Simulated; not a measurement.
The cost of calculations on VZn16Sn15P32

The system is a supercell of composition VZn16Sn15P32. A run at the HSE06 level (64 atoms, 1×1×1 shifted k mesh) took 58 s, on one NVIDIA GB200 GPU and 8 threads of an Arm Neoverse V2. Every run below took under a minute.

Cell: 64 atoms, edges of 11.244, 11.244 and 11.281 Å, angles of 90°, 22.28 Å³ per atom. Single point with forces, populations and analysis of states, computed with an electronic-structure code. Settings: plane waves to 420 eV with PAW; a 1×1×1 shifted k mesh; spin-polarised; symmetry off. HSE06 took 58 s on one NVIDIA GB200 GPU and 8 threads of an Arm Neoverse V2. Result: largest force 0.412 eV/Å.

At one k point in this cell, the results of HSE06 may be off.

Starting cell: 64 atoms, edges of 11.244, 11.244 and 11.281 Å, angles of 90°, 22.28 Å³ per atom. Its atoms' positions may differ from those above. Relaxation of the atoms, computed with an electronic-structure code. Further output: populations. Settings: plane waves to 420 eV with PAW; a 1×1×1 shifted k mesh; spin-polarised; symmetry off. PBEsol took 9.1 s on one NVIDIA GB200 GPU and 8 threads of an Arm Neoverse V2. Result: gap 0.25 eV, net moment 1.00 μB.

The HSE06 run was launched with:
    dft run in.yaml --threads 8 --pin off --max-ram 118750MiB --runs-dir r --events-out ev --progress --plain --backend cuda --devices 0, --max-vram 170GiB

Times are wall-clock times, each measured once on a host shared with other jobs, which makes it rough. Other jobs may have used the GPU too. The program was a development build of December 2026, and later builds may differ in speed. With spin, its times can include a search for a lower state. Gaps lie between the cell's highest filled and lowest empty level on the k mesh. The results hold for the settings shown, and need not be converged.
